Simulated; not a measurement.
# Timings for Mn2Co2C: PBE and r²SCAN

The system is a crystal of composition Mn2Co2C. A relaxation of cell and atoms at the r²SCAN level (5 atoms, 4×4×4 k mesh) took 2.6 min, on 1 thread of an Arm Neoverse V1. Every run below took under five minutes.

Starting cell: 5 atoms, space group P4/mmm, edges of 3.759, 3.759 and 3.824 Å, angles of 90°, 10.81 Å³ per atom. Relaxations of cell and atoms, run with an electronic-structure code.

| Method | Basis | k mesh | Relaxed volume (Å³/atom) | Gap (eV) | Net moment (μB) | Wall time | Hardware | Notes |
| --- | --- | --- | --- | --- | --- | --- | --- | --- |
| PBE | PAW, 420 eV | 10×10×10 | 10.10 | none | – | 1.8 min | 1 thread, Arm Neoverse V2 | no spin polarisation; also fields on a grid |
| r²SCAN | PAW, 500 eV | 4×4×4 | 11.41 | none | 10.09 | 2.6 min | 1 thread, Arm Neoverse V1 | spin-polarised; also populations |

No ratio is drawn from the two times, since the runs differ in hardware and settings.

The r²SCAN run was launched with `dft run input.yaml --threads 1 --pin off --max-ram 2560MiB --backend cpu --events-out ev --progress --plain --runs-dir out`.

Each time is the wall time of a single run on a shared host, where other jobs can slow it. The program was a development build of December 2026, and later builds may differ in speed. Some runs may not have reached the lowest state. The results hold for the settings shown, and need not be converged.
